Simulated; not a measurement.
# GaSiH4O2Cl at 11 levels of theory: results, times and hardware

GaSiH4O2Cl (SMILES O[Si](O)(Cl)[GaH2]) has 9 atoms, and is taken here as neutral and with spin multiplicity 1. A run at the CCSD(T)/def2-TZVPP level (250 basis functions) finished in 3.7 min, on 4 threads of an Arm Neoverse V1. Every run below took under five minutes.

Neighbour distances include: Ga–Si 2.41 Å, Si–Cl 2.09 Å, Si–O 1.63 to 1.64 Å, Ga–H 1.57 Å. Single points, run with an electronic-structure code. Each run used 4 threads of an Arm Neoverse V1.

| Method | Basis | Energy (hartree) | Correlation energy (hartree) | HOMO–LUMO gap (eV) | Dipole (D) | Wall time | Notes |
| --- | --- | --- | --- | --- | --- | --- | --- |
| LDA | def2-TZVPP (250 functions) | −2820.88119 | – | 3.36 | – | 1.4 s |  |
| revPBE-D4 | def2-TZVPP (250 functions) | −2827.32328 | – | 3.58 | – | 2.2 s |  |
| B97M-V | def2-TZVPP (250 functions) | −2827.03784 | – | 3.89 | – | 10 s |  |
| r²SCAN-D4 | def2-TZVPP (250 functions) | −2827.50643 | – | 4.00 | 1.35 | 6.0 s | also forces |
| HSE06-D4 | def2-TZVPP (250 functions) | −2826.94058 | – | 4.69 | – | 4.2 s |  |
| PBE0-D4 | def2-TZVPP (250 functions) | −2826.96252 | – | 5.45 | – | 3.9 s |  |
| r²SCAN0-D4 | def2-TZVPP (250 functions) | −2827.45074 | – | 5.74 | – | 6.5 s |  |
| B2PLYP | def2-TZVPP (250 functions) | −2826.93195 | – | – | – | 6.5 s | 21 frozen orbitals |
| MP2 | def2-QZVPP (463 functions) | −2825.38350 | −1.32957 | – | – | 26 s | 21 frozen orbitals |
| RPA@PBE | def2-TZVPP (250 functions) | −2825.50117 | −1.59988 | – | – | 6.0 s | 21 frozen orbitals |
| CCSD(T) | def2-TZVPP (250 functions) | −2825.06641 | −1.08260 | – | – | 3.7 min | 21 frozen orbitals |

With matching settings and hardware, B2PLYP/def2-TZVPP took about 4.6 times as long as LDA/def2-TZVPP, RPA@PBE/def2-TZVPP about 4.3 times and CCSD(T)/def2-TZVPP about 160 times. No ratio to LDA/def2-TZVPP is drawn for r²SCAN-D4/def2-TZVPP or MP2/def2-QZVPP, since the runs differ in settings.

The CCSD(T)/def2-TZVPP run was launched with `dft run in.yaml --threads 4 --pin off --events-out ev --progress --plain --max-ram 10444MiB`.

Each time is the wall time of a single run on a host shared with other jobs, which makes it rough. The times of the program are those of a development build of December 2026. Unless noted, its times include a search for a lower state from other starts. The results hold for the settings shown, and need not be converged.
